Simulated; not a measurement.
# Timings for C3H3F3OS: r²SCAN, CCSD(T) and more

C3H3F3OS (SMILES FC(F)(F)C1(S)CO1) has 11 atoms, and is taken here as neutral and with spin multiplicity 1. A run at the CCSD(T)/def2-SVP level (131 basis functions) took 66 s, on 2 threads of an Intel Xeon at 2.5 GHz (Skylake/Cascade Lake). Every run below took under five minutes.

Neighbour distances include: C–S 1.79 Å, C–F 1.33 Å, C–O 1.40 to 1.41 Å, C–C 1.46 to 1.52 Å. Single points, computed with an electronic-structure code. Hardware for each run: 2 threads of an Intel Xeon at 2.5 GHz (Skylake/Cascade Lake).

| Method | Basis | Energy (hartree) | Correlation energy (hartree) | HOMO–LUMO gap (eV) | Dipole (D) | Wall time | Notes |
| --- | --- | --- | --- | --- | --- | --- | --- |
| PBE0 | def2-SVPD (203 functions) | −887.94299 | – | 7.80 | 1.55 | 19 s | also forces |
| MP2 | def2-TZVPP (301 functions) | −887.86966 | −1.63062 | – | – | 26 s | 12 frozen orbitals |
| CCSD(T) | def2-SVP (131 functions) | −886.83709 | −1.33368 | – | – | 66 s | 12 frozen orbitals |

No ratio to PBE0/def2-SVPD is drawn for MP2/def2-TZVPP or CCSD(T)/def2-SVP, since the runs differ in settings.

Another geometry was used too. Neighbour distances include: C–S 1.81 Å, C–F 1.34 Å, C–O 1.38 to 1.40 Å, C–C 1.47 to 1.52 Å. Single point, computed with an electronic-structure code. Settings: def2-SVP (131 functions); no search from other starts. r²SCAN-D4 took 5.1 s on 2 threads of an Intel Xeon at 2.5 GHz (Skylake/Cascade Lake). Result: energy −888.28296 hartree, HOMO–LUMO gap 6.49 eV.

The CCSD(T)/def2-SVP run was launched with `dft run input.yaml --threads 2 --pin off --max-ram 5220MiB --events-out events.jsonl --progress --plain --runs-dir runs`.

Each time is the wall time of a single run on a shared host, where other jobs can slow it. The program was a development build of December 2026, and later builds may differ in speed. Unless noted, its times include a search for a lower state from other starts. The results hold for the settings shown, and need not be converged.
